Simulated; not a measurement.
# C6H5NOS at 3 levels of theory: results, times and hardware

C6H5NOS (SMILES C#Cc1ncsc1OC) has 14 atoms, and is taken here as neutral and with spin multiplicity 1. A run at the CCSD(T)/def2-SVP level (155 basis functions) took 2.4 min, on 2 threads of an Intel Xeon at 2.5 GHz (Skylake/Cascade Lake). Every run below took under five minutes.

Neighbour distances include: C–S 1.75 to 1.77 Å, C–O 1.34 to 1.42 Å, C–N 1.30 to 1.38 Å, C–C 1.23 to 1.42 Å. Single points, computed with an electronic-structure code. Each one ran with 2 threads of an Intel Xeon at 2.5 GHz (Skylake/Cascade Lake).

| Method | Basis | Energy (hartree) | Correlation energy (hartree) | Wall time | Notes |
| --- | --- | --- | --- | --- | --- |
| MP2 | def2-TZVPP (360 functions) | −758.54113 | −1.54973 | 54 s | 13 frozen orbitals |
| CCSD(T) | def2-SVP (155 functions) | −757.79654 | −1.35567 | 2.4 min | 13 frozen orbitals |

No cost ratio is given, since the runs differ in settings.

Another geometry was used too. Neighbour distances include: C–S 1.74 to 1.75 Å, C–O 1.34 to 1.41 Å, C–N 1.27 to 1.37 Å, C–C 1.20 to 1.41 Å. Single point, computed with an electronic-structure code. Settings: def2-SVP (155 functions); no search from other starts. r²SCAN-D4 took 7.5 s on 2 threads of an Intel Xeon at 2.5 GHz (Skylake/Cascade Lake). Result: energy −759.09120 hartree, HOMO–LUMO gap 4.05 eV.

The CCSD(T)/def2-SVP run was launched with `dft run input.yaml --threads 2 --pin off --max-ram 5220MiB --events-out events.jsonl --progress --plain --runs-dir runs`.

Each time is the wall time of a single run on a shared host, where other jobs can slow it. The program was a development build of December 2026, and later builds may differ in speed. Unless noted, its times include a search for a lower state from other starts. Results belong to these settings; their convergence is not shown here.
